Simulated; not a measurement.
# C6H5NO2: results and run times by method

C6H5NO2 (SMILES COc1coc(C#N)c1) has 14 atoms, and is taken here as neutral and with spin multiplicity 1. A run at the CCSD(T)/def2-SVP level (151 basis functions) needed 3.4 min, on 2 threads of an AMD EPYC (Zen 3).

Neighbour distances: C–O 1.34 to 1.42 Å, C–N 1.17 Å, C–C 1.38 to 1.43 Å, C–H 1.09 to 1.11 Å. Single points, computed with an electronic-structure code. Each one ran with 2 threads of an AMD EPYC (Zen 3).
- MP2 (def2-TZVPP, 349 functions; 9 frozen orbitals): 54 s; energy −435.99082 hartree, correlation energy −1.59743 hartree
- CCSD(T) (def2-SVP, 151 functions; 9 frozen orbitals): 3.4 min; energy −435.28066 hartree, correlation energy −1.38871 hartree

No ratio is drawn from the two times, since the runs differ in settings.

Another geometry was used too. Neighbour distances: C–O 1.34 to 1.41 Å, C–N 1.15 Å, C–C 1.37 to 1.42 Å, C–H 1.07 to 1.09 Å. Single point, computed with an electronic-structure code. Settings: def2-SVP (151 functions); no search from other starts. r²SCAN-D4 took 6.0 s on 2 threads of an AMD EPYC (Zen 3). Result: energy −436.21867 hartree, HOMO–LUMO gap 4.00 eV.

The CCSD(T)/def2-SVP run was launched with `dft run input.yaml --threads 2 --pin off --max-ram 5220MiB --events-out events.jsonl --progress --plain --runs-dir runs`.

Times are wall-clock times, each measured once on a shared host, where other jobs can slow it. The times of the program are those of a development build of December 2026. Unless noted, its times include a search for a lower state from other starts. Results belong to these settings; their convergence is not shown here.
